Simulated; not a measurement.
# SnSi3: results and run times by method

SnSi3 has 4 atoms, and is taken here with a charge of −1 and with spin multiplicity 4, which need not be its ground state. A geometry optimisation at the r²SCAN-D4/def2-SVPD level (104 basis functions) needed 62 s, on 4 threads of an Arm Neoverse N1.

Neighbour distances at the start: Sn–Si 2.61 Å, Si–Si 2.31 to 2.39 Å. Geometry optimisation, run with an electronic-structure code. Settings: def2-SVPD (104 functions); unrestricted; no search from other starts; core potential. r²SCAN-D4 took 62 s on 4 threads of an Arm Neoverse N1. Result: energy −1082.51064 hartree.

The highest filled level lies above zero in at least one run, where the extra charge is then held only by the finite basis.

The geometry is the same as at the start above. Single point, computed with an electronic-structure code. Settings: ANO-RCC-VTZP (170 functions); unrestricted; no search from other starts. SVWN5 took 14 s on 4 threads of an Arm Neoverse N1. Result: energy −7037.36824 hartree.

The r²SCAN-D4/def2-SVPD run was launched with `dft run in.yaml --threads 4 --pin off --events-out ev --progress --plain --max-ram 4787MiB`.

Times are wall-clock times, each measured once on a shared host, where other jobs can slow it. The times of the program are those of a development build of December 2026. The results hold for the settings shown, and need not be converged.
